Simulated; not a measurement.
# How long does CCSDT(Q) take for CHOSi?

CHOSi has 4 atoms, and is taken here as neutral and with spin multiplicity 4, which need not be its ground state. A run at the CCSDT(Q)/cc-pVDZ level (51 basis functions) finished in 3.2 min, on 1 thread of an Arm Neoverse V1. Every run below took under five minutes.

Neighbour distances: Si–C 1.98 Å, C–O 1.19 Å, C–H 1.10 Å. The geometry need not be a minimum. Single points, computed with an electronic-structure code. Hardware for each run: 1 thread of an Arm Neoverse V1.

| Method | Basis | Energy (hartree) | Correlation energy (hartree) | Wall time | Notes |
| --- | --- | --- | --- | --- | --- |
| LDA | cc-pVDZ (51 functions) | −401.22828 | – | 0.72 s | unrestricted |
| PBE | cc-pVDZ (51 functions) | −403.01811 | – | 1.3 s | unrestricted |
| r²SCAN | cc-pVDZ (51 functions) | −403.20182 | – | 3.5 s | unrestricted |
| HF | cc-pVDZ (51 functions) | −402.12014 | – | 1.8 s | unrestricted |
| B3LYP | cc-pVDZ (51 functions) | −403.29899 | – | 1.8 s | unrestricted |
| PBE0 | cc-pVDZ (51 functions) | −403.03543 | – | 2.0 s | unrestricted |
| ωB97M-V | cc-pVDZ (51 functions) | −403.21874 | – | 9.0 s | unrestricted |
| B2PLYP | cc-pVDZ (51 functions) | −403.05200 | – | 2.8 s | 7 frozen orbitals; unrestricted |
| MP2 | STO-3G (20 functions) | −397.33408 | −0.09591 | 0.15 s | no frozen orbitals; unrestricted |
| RPA@PBE | cc-pVDZ (51 functions) | −402.69098 | −0.60401 | 2.2 s | 7 frozen orbitals; unrestricted |
| FIC-NEVPT4(SD)(9,6) | STO-3G (20 functions) | −397.36815 | – | 0.36 s | frozen core; restricted open-shell; no search from other starts |
| CCSD(T) | cc-pVDZ (51 functions) | −402.52821 | −0.41207 | 6.0 s | 7 frozen orbitals; restricted open-shell |
| CCSDT | 6-31G (33 functions) | −402.29628 | −0.27341 | 52 s | 7 frozen orbitals; restricted open-shell; also forces |
| CCSDT(Q) | cc-pVDZ (51 functions) | −402.53222 | −0.41608 | 3.2 min | 7 frozen orbitals; restricted open-shell |

No ratio to PBE/cc-pVDZ is drawn for the higher levels, because of different settings or searches for a lower state. Some correlated runs don't start from the lowest Hartree–Fock determinant. CCSDT(Q)/cc-pVDZ lies 4.01 millihartree below CCSD(T)/cc-pVDZ. The T1 diagnostic reaches 0.079, so coupled cluster is less dependable here than usual.

The CCSDT(Q)/cc-pVDZ run was launched with `dft run in.yaml --threads 1 --pin off --events-out ev --progress --plain --max-ram 2393MiB`.

Each time is the wall time of a single run on a shared host, where other jobs can slow it. The program was a development build of December 2026, and later builds may differ in speed. Unless noted, its times include a search for a lower state from other starts. Results belong to these settings; their convergence is not shown here.
